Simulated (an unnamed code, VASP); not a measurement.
# Timings for Ca12O11: HSE06 and more

The system is a supercell of composition Ca12O11 with a charge of +1 per cell. A run at the HSE06 level (23 atoms, 1×1×1 shifted k mesh) needed 17 s in the unnamed code, on one NVIDIA H100 GPU and 4 threads of an AMD EPYC 7R13 (Zen 3).

Cell: 23 atoms, edges of 6.742, 6.742 and 10.114 Å, angles of 60°, 14.13 Å³ per atom. Single points with forces, populations and analysis of states, computed with the unnamed code. Settings: a 1×1×1 shifted k mesh; spin-polarised; symmetry off.
- r²SCAN (plane waves to 500 eV with PAW): 26 s on 4 threads of an AMD EPYC 7R13 (Zen 3); gap 1.67 eV, largest force 0.090 eV/Å, net moment 1.00 μB
- HSE06 (plane waves to 420 eV with PAW): 17 s on one NVIDIA H100 GPU and 4 threads of an AMD EPYC 7R13 (Zen 3); gap 2.23 eV, largest force 0.038 eV/Å, net moment 1.00 μB

No cost ratio is given, since the runs differ in hardware and settings.

The cell is the same as above. Single point with forces, stress and populations, run with VASP 6.6.1. Settings: plane waves to 520 eV with PAW (Ca_sv, O); a 1×1×1 shifted k mesh; spin-polarised; symmetry off. PBEsol result: largest force 0.036 eV/Å, net moment 1.00 μB.

The HSE06 run was launched with `dft run in.yaml --threads 4 --pin off --max-ram 61750MiB --runs-dir r --events-out ev --progress --plain --backend cuda --devices 0, --max-vram 37GiB`.

Each time is the wall time of a single run on a shared host, where other jobs can slow it. Other jobs may have used the GPU too. The times of the unnamed code are those of a development build of December 2026. With spin, its times can include a search for a lower state. Gaps lie between the cell's highest filled and lowest empty level on the k mesh. The 1×1×1 mesh is coarse, and a denser one would cost more. The results hold for the settings shown, and need not be converged.
